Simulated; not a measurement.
What PBE and HSE06 cost for Cs2HgO2

The system is a crystal of composition Cs2HgO2. A run at the HSE06 level (5 atoms, 4×4×4 k mesh) took 3.8 min, on one NVIDIA H100 GPU and 2 threads of an AMD EPYC 7R13 (Zen 3).

Cell: 5 atoms, space group I4/mmm, edges of 7.905 Å, angles of 147.5°, 147.5° and 46.6°, 28.41 Å³ per atom. Single points, run with an electronic-structure code. Settings: no spin polarisation.

Method  Basis        k mesh  Gap (eV)  Pressure (GPa)  Largest force (eV/Å)  Wall time  Hardware                                            Notes
PBE     PAW, 420 eV  6×6×6   2.26      –               –                     53 s       2 threads, AMD EPYC 7R13 (Zen 3)                    also fields on a grid and optical spectra
r²SCAN  PAW, 500 eV  6×6×6   2.64      –               –                     84 s       2 threads, AMD EPYC 7R13 (Zen 3)                    also optical spectra
HSE06   PAW, 420 eV  4×4×4   3.57      0.2             0.225                 3.8 min    1 × NVIDIA H100 + 2 threads, AMD EPYC 7R13 (Zen 3)  also forces, stress, bands on a path and fields on a grid

No ratio to PBE is drawn for r²SCAN or HSE06, since the runs differ in hardware or settings.

Starting cell: 5 atoms, space group I4/mmm, edges of 7.880 Å, angles of 148°, 148° and 46°, 27.46 Å³ per atom. Relaxations of cell and atoms, run with an electronic-structure code. Settings: a 10×10×10 k mesh; no spin polarisation.

Method  Basis        Relaxed volume (Å³/atom)  Gap (eV)  Wall time  Hardware                                                Notes
PBEsol  PAW, 420 eV  27.58                     2.23      52 s       2 threads, Intel Xeon 6975P-C (Granite Rapids)
r²SCAN  PAW, 500 eV  28.40                     2.60      19 min     1 thread, Intel Xeon at 2.5 GHz (Skylake/Cascade Lake)  also fields on a grid

No ratio is drawn from the two times, since the runs differ in hardware and settings. A busy host probably lengthened the run of r²SCAN.

The r²SCAN (relaxation) run was launched with:
    dft run input.yaml --threads 1 --pin off --max-ram 2560MiB --backend cpu --events-out ev --progress --plain --runs-dir out

Times are wall-clock times, each measured once on a host shared with other jobs, which makes it rough. Other jobs may have used the GPU too. The times of the program are those of a development build of December 2026. Gaps are read on the k mesh, which can miss the band edges. The results hold for the settings shown, and need not be converged.
